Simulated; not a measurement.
# How long does r²SCAN take for CLiOSe?

CLiOSe has 4 atoms, and is taken here with a charge of −1 and with spin multiplicity 1. A run at the r²SCAN-D4/def2-SVPD level (96 basis functions) took 1.7 s, on 2 threads of an Arm Neoverse V2. Every run below took under ten seconds.

Neighbour distances: Li–Se 2.22 Å, C–O 1.14 Å, Li–O 1.93 Å, Li–C 2.20 Å. Single points, computed with an electronic-structure code. Each one ran with 2 threads of an Arm Neoverse V2.
- r²SCAN-D4 (def2-SVPD, 96 functions; no search from other starts): 1.7 s; energy −2522.00450 hartree
- HF (STO-3G, 33 functions): 0.16 s; energy −2492.08600 hartree

No cost ratio is given, since the runs differ in settings.

The r²SCAN-D4/def2-SVPD run was launched with `dft run input.yaml --threads 2 --pin off --max-ram 4350MiB --events-out events.jsonl --progress --plain --runs-dir runs`.

Each time is the wall time of a single run on a host shared with other jobs, which makes it rough. The times of the program are those of a development build of December 2026. Unless noted, its times include a search for a lower state from other starts. Results belong to these settings; their convergence is not shown here.
